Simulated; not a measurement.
# What PBE and CCSDT(Q) cost for GaAl

GaAl has 2 atoms, and is taken here as neutral and with spin multiplicity 3, which need not be its ground state. A run at the CCSDT(Q)/aug-cc-pVDZ level (63 basis functions) took 99 s, on 1 thread of an Arm Neoverse V2.

No bond of normal length joins Al and Ga, which come within 3.24 Å. Single points, computed with an electronic-structure code. Each one ran with 1 thread of an Arm Neoverse V2.

| Method | Basis | Energy (hartree) | Correlation energy (hartree) | Wall time | Notes |
| --- | --- | --- | --- | --- | --- |
| PBE | aug-cc-pVDZ (63 functions) | −2166.75819 | – | 8.5 s | unrestricted |
| r²SCAN | aug-cc-pVDZ (63 functions) | −2167.13308 | – | 18 s | unrestricted |
| HF | aug-cc-pVDZ (63 functions) | −2165.08503 | – | 4.8 s | unrestricted |
| B3LYP | aug-cc-pVDZ (63 functions) | −2167.25540 | – | 8.5 s | unrestricted |
| PBE0 | aug-cc-pVDZ (63 functions) | −2166.81356 | – | 6.0 s | unrestricted |
| ωB97M-V | aug-cc-pVDZ (63 functions) | −2167.05933 | – | 18 s | unrestricted |
| B2PLYP | aug-cc-pVDZ (63 functions) | −2166.64599 | – | 7.0 s | 19 frozen orbitals; unrestricted |
| MP2 | 6-31G* (54 functions) | −2165.08038 | −0.26565 | 9.5 s | 14 frozen orbitals; restricted open-shell |
| RPA@PBE | aug-cc-pVDZ (63 functions) | −2165.25181 | −0.19033 | 11 s | 19 frozen orbitals; unrestricted |
| CCSD(T) | aug-cc-pVDZ (63 functions) | −2165.19521 | −0.11019 | 61 s | 19 frozen orbitals; unrestricted |
| CCSDT | aug-cc-pVDZ (63 functions) | −2165.19696 | −0.11631 | 1.7 min | 19 frozen orbitals; restricted open-shell; also forces |
| CCSDT(Q) | aug-cc-pVDZ (63 functions) | −2165.19734 | −0.11231 | 99 s | 19 frozen orbitals; unrestricted |

No ratio to PBE/aug-cc-pVDZ is drawn for the higher levels, because of different settings or searches for a lower state. CCSDT(Q)/aug-cc-pVDZ lies 2.13 millihartree below CCSD(T)/aug-cc-pVDZ. The T1 diagnostic reaches 0.046, so coupled cluster is less dependable here than usual.

The CCSDT(Q)/aug-cc-pVDZ run was launched with `dft run in.yaml --threads 1 --pin off --events-out ev --progress --plain --max-ram 2393MiB`.

Each time is the wall time of a single run on a shared host, where other jobs can slow it. The times of the program are those of a development build of December 2026. Unless noted, its times include a search for a lower state from other starts. The results hold for the settings shown, and need not be converged.
